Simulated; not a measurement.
# The cost of calculations on C12H14Mn

C12H14Mn has 27 atoms, and is taken here as neutral and with spin multiplicity 4, which need not be its ground state. A run at the PBE0-D4/def2-TZVP level (501 basis functions) took 10 s, on one NVIDIA H100 GPU and 2 threads of an AMD EPYC 7R13 (Zen 3). Every run below took under a minute.

Neighbour distances: Mn–C 2.08 to 2.21 Å, C–C 1.44 to 1.49 Å, C–H 1.10 to 1.11 Å. Single points, run with an electronic-structure code. Settings: def2-TZVP (501 functions); unrestricted; no search from other starts; density fitting. Each one ran with one NVIDIA H100 GPU and 2 threads of an AMD EPYC 7R13 (Zen 3).

| Method | Energy (hartree) | Wall time | Notes |
| --- | --- | --- | --- |
| PBE-D4 | −1616.05245 | 7.5 s | started from an earlier run |
| r²SCAN-D4 | −1616.58482 | 23 s | started from an earlier run |
| PBE0-D4 | −1616.10104 | 10 s |  |

No ratio to PBE-D4 is drawn for r²SCAN-D4 or PBE0-D4, because of different settings or a start from an earlier run.

The PBE0-D4 run was launched with `dft run in.yaml --threads 2 --pin off --events-out ev --progress --plain --max-ram 32768MiB --backend cuda --devices 0, --max-vram 18GiB`.

Each time is the wall time of a single run on a shared host, where other jobs can slow it. Other jobs may have used the GPU too. The times of the program are those of a development build of December 2026. Results belong to these settings; their convergence is not shown here.
